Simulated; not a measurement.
# The cost of calculations on CH3AlFSi

CH3AlFSi (SMILES C=[Si][AlH][F]) has 7 atoms, and is taken here as neutral and with spin multiplicity 2. A run at the r²SCAN-D4/def2-SVP level (79 basis functions) took 4.5 s, on 1 thread of an Intel Xeon Platinum 8259CL (Cascade Lake). Every run below took under ten seconds.

Neighbour distances include: Al–Si 2.41 Å, Al–F 1.66 Å, Si–C 1.77 Å, Al–H 1.57 Å. Single points, computed with an electronic-structure code. Settings: unrestricted. Hardware for each run: 1 thread of an Intel Xeon Platinum 8259CL (Cascade Lake).
- r²SCAN-D4 (def2-SVP, 79 functions; no search from other starts): 4.5 s; energy −671.25373 hartree
- HF (STO-3G, 31 functions): 1.1 s; energy −661.73172 hartree

No cost ratio is given, since the runs differ in settings. ⟨S²⟩ of the unrestricted determinant reaches 1.46, against 0.75 for a pure spin state.

The r²SCAN-D4/def2-SVP run was launched with `dft run input.yaml --threads 1 --pin off --max-ram 2610MiB --events-out events.jsonl --progress --plain --runs-dir runs`.

Each time is the wall time of a single run on a shared host, where other jobs can slow it. The program was a development build of December 2026, and later builds may differ in speed. Unless noted, its times include a search for a lower state from other starts. The results hold for the settings shown, and need not be converged.
